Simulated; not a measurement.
How long does CCSD(T) take for Si2H7O7Cl?

Si2H7O7Cl (SMILES Cl.O[Si](O)(O)O[Si](O)(O)O) has 17 atoms, and is taken here as neutral and with spin multiplicity 1. A run at the CCSD(T)/def2-TZVPPD level (546 basis functions) finished in 40 s, on one NVIDIA H100 GPU and 11 threads of an AMD EPYC 7R13 (Zen 3). Every run below took under a minute.

Neighbour distances: Si–O 1.62 to 1.65 Å, Cl–H 1.31 Å, O–H 0.96 to 0.97 Å. No bond of normal length joins HCl and Si2H6O7, which come within 1.79 Å. Single points, run with an electronic-structure code.

Method     Basis                        Energy (hartree)  Correlation energy (hartree)  Wall time  Hardware                                             Notes
BLYP-D4    def2-TZVPPD (546 functions)  −1570.66268       –                             1.9 s      1 × NVIDIA H100 + 11 threads, AMD EPYC 7R13 (Zen 3)
PBE-D4     def2-TZVPPD (546 functions)  −1569.69016       –                             1.8 s      1 × NVIDIA H100 + 11 threads, AMD EPYC 7R13 (Zen 3)
B97M-V     def2-TZVPPD (546 functions)  −1570.30011       –                             2.5 s      1 × NVIDIA H100 + 11 threads, AMD EPYC 7R13 (Zen 3)
r²SCAN-D4  def2-TZVPPD (546 functions)  −1570.40311       –                             2.0 s      1 × NVIDIA H100 + 11 threads, AMD EPYC 7R13 (Zen 3)
HF         STO-3G (69 functions)        −1546.93927       –                             0.25 s     11 threads, AMD EPYC 7R13 (Zen 3)
B3LYP-D4   def2-TZVPPD (546 functions)  −1570.80573       –                             2.0 s      1 × NVIDIA H100 + 11 threads, AMD EPYC 7R13 (Zen 3)
HSE06-D4   def2-TZVPPD (546 functions)  −1569.73768       –                             2.0 s      1 × NVIDIA H100 + 11 threads, AMD EPYC 7R13 (Zen 3)
ωB97M-V    def2-TZVPPD (546 functions)  −1570.53008       –                             2.8 s      1 × NVIDIA H100 + 11 threads, AMD EPYC 7R13 (Zen 3)
B2PLYP     def2-TZVPPD (546 functions)  −1570.03835       –                             3.0 s      1 × NVIDIA H100 + 11 threads, AMD EPYC 7R13 (Zen 3)  22 frozen orbitals
MP2        def2-QZVPPD (924 functions)  −1568.59987       −2.28606                      4.8 s      1 × NVIDIA H100 + 11 threads, AMD EPYC 7R13 (Zen 3)  22 frozen orbitals
CCSD(T)    def2-TZVPPD (546 functions)  −1568.48990       −2.23151                      40 s       1 × NVIDIA H100 + 11 threads, AMD EPYC 7R13 (Zen 3)  22 frozen orbitals

No ratio to PBE-D4/def2-TZVPPD is drawn for the higher levels, because of different settings or a GPU on a shared host.

The CCSD(T)/def2-TZVPPD run was launched with:
    dft run in.yaml --threads 11 --pin off --events-out ev --progress --plain --max-ram 110592MiB --backend cuda --devices 0, --max-vram 75GiB

Times are wall-clock times, each measured once on a host shared with other jobs, which makes it rough. The program was a development build of December 2026, and later builds may differ in speed. Unless noted, its times include a search for a lower state from other starts. The results hold for the settings shown, and need not be converged.
